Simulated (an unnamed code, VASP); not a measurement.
# The cost of calculations on GdRh2Ge2

The system is a crystal of composition GdRh2Ge2. A run at the r²SCAN+U level (5 atoms, 5×5×4 k mesh) finished in 53 min in VASP, with 1 MPI rank on an Intel Xeon.

Starting cell: 5 atoms, space group I4/mmm, edges of 5.946 Å, angles of 139.4°, 139.4° and 58.7°, 17.61 Å³ per atom. Relaxation of cell and atoms, run with the unnamed code. Further output: populations. Settings: plane waves to 420 eV with PAW; a 6×6×6 k mesh; spin-polarised; PBE. Result: relaxed volume 17.99 Å³/atom, no gap, net moment 7.10 μB.

Another cell: 5 atoms, space group I4/mmm, edges of 4.203, 4.203 and 6.014 Å, angles of 69.5°, 69.5° and 90°, 18.47 Å³ per atom. Single point with forces, stress and populations, run with VASP 6.6.1. Settings: plane waves to 800 eV with PAW (Gd, Ge_d, Rh_pv); a 5×5×4 k mesh; spin-polarised; symmetry off. r²SCAN+U (U = 2.58 eV on Gd, 3.76 eV on Rh) took 53 min with 1 MPI rank on an Intel Xeon. Result: no gap, pressure −8.3 GPa, largest force 0.826 eV/Å, net moment 7.45 μB.

The forces show that the atoms are well away from equilibrium. The time of r²SCAN+U includes a first step with PBE, which took 21 min.

Each step of the r²SCAN+U run was launched with `mpirun -np 1 vasp_std > vasp.out`.

Times are wall-clock times, each measured once on a host shared with other jobs, which makes it rough. The unnamed code was a development build of December 2026. The results hold for the settings shown, and need not be converged.
